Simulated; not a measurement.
# What BLYP and CCSD(T) cost for C2H4BClO

C2H4BClO (SMILES C=C(O)BCl) has 9 atoms, and is taken here as neutral and with spin multiplicity 1. A run at the CCSD(T)/def2-TZVPP level (222 basis functions) finished in 40 s, on 2 threads of an Intel Xeon 6975P-C (Granite Rapids).

Neighbour distances include: B–Cl 1.74 Å, C–O 1.36 Å, C–C 1.34 Å, B–C 1.54 Å. Single points, run with an electronic-structure code. Each run used 2 threads of an Intel Xeon 6975P-C (Granite Rapids).

| Method | Basis | Energy (hartree) | Correlation energy (hartree) | HOMO–LUMO gap (eV) | Dipole (D) | Wall time | Notes |
| --- | --- | --- | --- | --- | --- | --- | --- |
| BLYP-D4 | def2-TZVPP (222 functions) | −638.94436 | – | 3.35 | – | 1.6 s |  |
| revPBE-D4 | def2-TZVPP (222 functions) | −638.87468 | – | 3.35 | – | 1.6 s |  |
| B97M-V | def2-TZVPP (222 functions) | −638.86345 | – | 3.82 | – | 5.0 s |  |
| r²SCAN-D4 | def2-TZVPP (222 functions) | −638.86061 | – | 3.74 | 2.60 | 3.0 s | also forces |
| HSE06-D4 | def2-TZVPP (222 functions) | −638.61511 | – | 4.62 | – | 2.4 s |  |
| PBE0-D4 | def2-TZVPP (222 functions) | −638.63281 | – | 5.40 | – | 2.2 s |  |
| ωB97X-V | def2-TZVPP (222 functions) | −638.86663 | – | 9.85 | – | 4.9 s |  |
| B2PLYP | def2-TZVPP (222 functions) | −638.71636 | – | – | – | 4.3 s | 9 frozen orbitals |
| MP2 | def2-QZVPP (418 functions) | −638.14089 | −0.90902 | – | – | 17 s | 9 frozen orbitals |
| RPA@PBE | def2-TZVPP (222 functions) | −638.52679 | −1.37069 | – | – | 4.0 s | 9 frozen orbitals |
| CCSD(T) | def2-TZVPP (222 functions) | −638.13230 | −0.92111 | – | – | 40 s | 9 frozen orbitals |

At the same numerical settings on the same kind of machine, B2PLYP/def2-TZVPP took about 2.7 times as long as BLYP-D4/def2-TZVPP, RPA@PBE/def2-TZVPP about 2.5 times and CCSD(T)/def2-TZVPP about 25 times. No ratio to BLYP-D4/def2-TZVPP is drawn for r²SCAN-D4/def2-TZVPP or MP2/def2-QZVPP, since the runs differ in settings.

The CCSD(T)/def2-TZVPP run was launched with `dft run in.yaml --threads 2 --pin off --events-out ev --progress --plain --max-ram 4352MiB`.

Times are wall-clock times, each measured once on a host shared with other jobs, which makes it rough. The times of the program are those of a development build of December 2026. Unless noted, its times include a search for a lower state from other starts. The results hold for the settings shown, and need not be converged.
